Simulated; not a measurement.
# How long does CCSD(T) take for C2H2NaO?

C2H2NaO has 6 atoms, and is taken here with a charge of −1 and with spin multiplicity 1. A run at the CCSD(T)/def2-TZVPPD level (183 basis functions) finished in 99 s, on 2 threads of an Arm Neoverse V2. Every run below took under five minutes.

Neighbour distances include: Na–C 2.25 to 2.30 Å, C–O 1.41 Å, C–C 1.33 Å, O–H 0.96 Å. Single points, run with an electronic-structure code. Settings: def2-TZVPPD (183 functions). Each one ran with 2 threads of an Arm Neoverse V2.
- PBE-D4: 7.0 s; energy −314.60162 hartree
- r²SCAN-D4: 12 s; energy −314.77033 hartree
- B3LYP-D4: 6.0 s; energy −314.90716 hartree
- PBE0-D4: 4.8 s; energy −314.60260 hartree, HOMO–LUMO gap 1.02 eV
- ωB97M-V: 15 s; energy −314.80890 hartree
- CCSD(T) (4 frozen orbitals): 99 s; energy −314.33378 hartree, correlation energy −0.82231 hartree

On like hardware and at like settings, r²SCAN-D4 took about 1.6 times as long as PBE-D4, ωB97M-V about 2.1 times and CCSD(T) about 14 times. The highest filled level lies above zero in at least one run, where the extra charge is then held only by the finite basis.

The CCSD(T) run was launched with `dft run in.yaml --threads 2 --pin off --events-out ev --progress --plain --max-ram 4352MiB`.

Times are wall-clock times, each measured once on a shared host, where other jobs can slow it. The times of the program are those of a development build of December 2026. Unless noted, its times include a search for a lower state from other starts. The results hold for the settings shown, and need not be converged.
